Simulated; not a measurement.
# IrHgO3 at 2 levels of theory: results, times and hardware

The system is a crystal of composition IrHgO3. A run at the r²SCAN level (5 atoms, 6×6×6 k mesh) took 90 s, on 1 thread of an Arm Neoverse V1. Every run below took under five minutes.

Cell: 5 atoms, space group R32, edges of 4.906 Å, angles of 70.5°, 20.31 Å³ per atom. Single points with forces, stress and populations, computed with an electronic-structure code. Settings: a 6×6×6 k mesh; spin-polarised. Each run used 1 thread of an Arm Neoverse V1.
- PBE (plane waves to 420 eV with PAW; also bands on a path, DOS, Bader charges and fields on a grid): 2.7 min; no gap, pressure 0.0 GPa, largest force 0.000 eV/Å, net moment 1.18 μB
- r²SCAN (plane waves to 500 eV with PAW): 90 s; no gap, pressure −3.3 GPa, largest force 0.373 eV/Å, net moment 1.24 μB

No ratio is drawn from the two times, since the runs differ in settings.

The r²SCAN run was launched with `dft run input.yaml --threads 1 --pin off --max-ram 2560MiB --backend cpu --events-out ev --progress --plain --runs-dir out`.

Each time is the wall time of a single run on a host shared with other jobs, which makes it rough. The program was a development build of December 2026, and later builds may differ in speed. With spin, its times can include a search for a lower state. Some runs may not have reached the lowest state. The results hold for the settings shown, and need not be converged.
